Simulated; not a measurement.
# CHBBr at 6 levels of theory: results, times and hardware

CHBBr has 4 atoms, and is taken here as neutral and with spin multiplicity 2. A run at the CCSD(T)/def2-TZVPP level (124 basis functions) finished in 80 s, on 2 threads of an Arm Neoverse V2. Every run below took under five minutes.

Neighbour distances: B–Br 1.84 Å, B–C 1.35 Å, C–H 1.07 Å. Single points, run with an electronic-structure code. Settings: def2-TZVPP (124 functions); unrestricted. Each one ran with 2 threads of an Arm Neoverse V2.
- PBE-D4: 16 s; energy −2637.16323 hartree
- r²SCAN-D4: 40 s; energy −2637.58697 hartree
- B3LYP-D4: 36 s; energy −2637.67925 hartree
- PBE0-D4: 23 s; energy −2637.25934 hartree
- ωB97M-V: 93 s; energy −2637.46913 hartree
- CCSD(T) (11 frozen orbitals): 80 s; energy −2636.03165 hartree, correlation energy −0.53439 hartree

No ratio to PBE-D4 is drawn for the higher levels, because of different settings or searches for a lower state.

The CCSD(T) run was launched with `dft run in.yaml --threads 2 --pin off --events-out ev --progress --plain --max-ram 4352MiB`.

Each time is the wall time of a single run on a shared host, where other jobs can slow it. The program was a development build of December 2026, and later builds may differ in speed. Unless noted, its times include a search for a lower state from other starts. The results hold for the settings shown, and need not be converged.
